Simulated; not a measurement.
# B10Si: results and run times by method

B10Si has 11 atoms, and is taken here as neutral and with spin multiplicity 3, which need not be its ground state. A run at the PBE0-D4/def2-TZVP level (347 basis functions) needed 4.5 min, on 4 threads of an Arm Neoverse V1. Every run below took under five minutes.

Neighbour distances: B–Si 1.96 to 2.17 Å, B–B 1.54 to 1.96 Å. Single points, run with an electronic-structure code. Settings: def2-TZVP (347 functions); unrestricted; no search from other starts. Each one ran with 4 threads of an Arm Neoverse V1.

| Method | Energy (hartree) | Wall time | Notes |
| --- | --- | --- | --- |
| PBE-D4 | −537.30007 | 1.7 min | started from an earlier run |
| r²SCAN-D4 | −537.63386 | 61 s | started from an earlier run |
| PBE0-D4 | −537.35060 | 4.5 min |  |

No ratio to PBE-D4 is drawn for r²SCAN-D4 or PBE0-D4, because of different settings or a start from an earlier run.

The PBE0-D4 run was launched with `dft run in.yaml --threads 4 --pin off --events-out ev --progress --plain --max-ram 4787MiB`.

Each time is the wall time of a single run on a host shared with other jobs, which makes it rough. The times of the program are those of a development build of December 2026. The results hold for the settings shown, and need not be converged.
